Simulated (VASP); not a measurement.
# Timings for V6GaAl: PBE and r²SCAN

The system is a crystal of composition V6GaAl. A run at the r²SCAN level (8 atoms, 8×8×8 k mesh) took 29 min in VASP, with 1 MPI rank on an AMD EPYC (Zen 5).

Cell: 8 atoms, space group Pm-3, edges of 4.775 Å, angles of 90°, 13.61 Å³ per atom. Single points with forces, stress and populations, computed with VASP 6.6.1. Settings: spin-polarised.
- PBE (plane waves to 500 eV with PAW (Al, Ga_d, V_sv); 4×4×4 mesh; also fields on a grid): 3.1 min with 1 MPI rank on an AMD EPYC 7R13 (Zen 3); no gap, pressure 2.2 GPa, net moment 1.62 μB
- r²SCAN (plane waves to 550 eV with PAW (Al, Ga_d, V_sv); 8×8×8 mesh): 29 min with 1 MPI rank on an AMD EPYC (Zen 5); no gap, pressure 0.1 GPa, net moment 3.54 μB

No cost ratio is given, since the runs differ in hardware and settings. The time of r²SCAN includes a first step with PBE, which took 7.0 min.

Each step of the r²SCAN run was launched with `mpirun -np 1 vasp_std > vasp.out`.

Times are wall-clock times, each measured once on a shared host, where other jobs can slow it. Results belong to these settings; their convergence is not shown here.
